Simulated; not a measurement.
# What PBE and CCSD(T) cost for CH3OSi

CH3OSi (SMILES O[C+]=[SiH2]) has 6 atoms, and is taken here with a charge of +1 and with spin multiplicity 1. A run at the CCSD(T)/def2-TZVPP level (146 basis functions) needed 10 s, on 2 threads of an Arm Neoverse V2. Every run below took under a minute.

Neighbour distances: Si–C 1.72 Å, C–O 1.23 Å, Si–H 1.47 Å, O–H 0.99 Å. Single points, computed with an electronic-structure code. Settings: def2-TZVPP (146 functions). Each run used 2 threads of an Arm Neoverse V2.

| Method | Energy (hartree) | Correlation energy (hartree) | HOMO–LUMO gap (eV) | Wall time | Notes |
| --- | --- | --- | --- | --- | --- |
| PBE-D4 | −404.00225 | – | – | 1.0 s |  |
| r²SCAN-D4 | −404.18603 | – | – | 2.1 s |  |
| B3LYP-D4 | −404.30313 | – | – | 1.4 s |  |
| PBE0-D4 | −404.02334 | – | 3.94 | 1.2 s |  |
| ωB97M-V | −404.21355 | – | – | 4.0 s |  |
| CCSD(T) | −403.61195 | −0.52896 | – | 10 s | 7 frozen orbitals |

With matching settings and hardware, r²SCAN-D4 took about 2.1 times as long as PBE-D4, ωB97M-V about 4.0 times and CCSD(T) about 10 times.

The CCSD(T) run was launched with `dft run in.yaml --threads 2 --pin off --events-out ev --progress --plain --max-ram 4352MiB`.

Times are wall-clock times, each measured once on a shared host, where other jobs can slow it. The times of the program are those of a development build of December 2026. Unless noted, its times include a search for a lower state from other starts. Results belong to these settings; their convergence is not shown here.
